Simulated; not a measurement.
# Sr5Te4: results and run times by method

Sr5Te4 has 9 atoms, and is taken here with a charge of +1 and with spin multiplicity 2. A run at the MP2/def2-SVP level (219 basis functions) took 22 s, on 4 threads of an Arm Neoverse V1, building on an earlier run.

Neighbour distances: Sr–Te 2.95 to 3.34 Å, Sr–Sr 4.14 to 4.45 Å. Single points, computed with an electronic-structure code. Settings: unrestricted; no search from other starts; core potential; started from an earlier run. Hardware for each run: 4 threads of an Arm Neoverse V1.

| Method | Basis | Energy (hartree) | Correlation energy (hartree) | Wall time | Notes |
| --- | --- | --- | --- | --- | --- |
| LDA | def2-TZVP (365 functions) | −1223.94950 | – | 14 s |  |
| PBE-D4 | def2-TZVP (365 functions) | −1225.98015 | – | 29 s |  |
| r²SCAN-D4 | def2-TZVP (365 functions) | −1226.50463 | – | 67 s |  |
| PBE0-D4 | def2-TZVP (365 functions) | −1226.03722 | – | 71 s | also forces |
| PBE-QIDH | def2-TZVP (365 functions) | −1225.11191 | – | 2.0 min | 16 frozen orbitals |
| MP2 | def2-SVP (219 functions) | −1220.99886 | −0.86317 | 22 s | 16 frozen orbitals |

No ratio to PBE-D4/def2-TZVP is drawn for the higher levels, because of different settings or a start from an earlier run.

The MP2/def2-SVP run was launched with `dft run in.yaml --threads 4 --pin off --events-out ev --progress --plain --max-ram 6963MiB`.

Times are wall-clock times, each measured once on a shared host, where other jobs can slow it. The program was a development build of December 2026, and later builds may differ in speed. The results hold for the settings shown, and need not be converged.
